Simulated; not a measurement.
What PBE and r²SCAN cost for TeBr2

The system is a crystal of composition TeBr2. A run at the r²SCAN level (3 atoms, 10×10×10 k mesh) finished in 61 s, on 1 thread of an Arm Neoverse V1.

Starting cell: 6 atoms, space group Pmmn, edges of 4.387, 7.117 and 6.181 Å, angles of 90°, 32.16 Å³ per atom. Relaxation of cell and atoms, run with an electronic-structure code. Settings: plane waves to 420 eV with PAW; a 4×3×3 k mesh; no spin polarisation. PBE took 67 s on 1 thread of an Arm Neoverse V1. Result: relaxed volume 39.61 Å³/atom, no gap.

Another cell: 3 atoms, space group Immm, edges of 6.336 Å, angles of 143.7°, 95.9° and 95.2°, 47.66 Å³ per atom. Single point with forces and stress, run with an electronic-structure code. Settings: plane waves to 500 eV with PAW; a 10×10×10 k mesh; no spin polarisation. r²SCAN took 61 s on 1 thread of an Arm Neoverse V1. Result: gap 0.66 eV, pressure −0.6 GPa, largest force 0.087 eV/Å.

The r²SCAN run was launched with:
    dft run input.yaml --threads 1 --pin off --max-ram 2560MiB --backend cpu --events-out ev --progress --plain --runs-dir out

Each time is the wall time of a single run on a shared host, where other jobs can slow it. The program was a development build of December 2026, and later builds may differ in speed. Gaps are read on the k mesh, which can miss the band edges. Results belong to these settings; their convergence is not shown here.
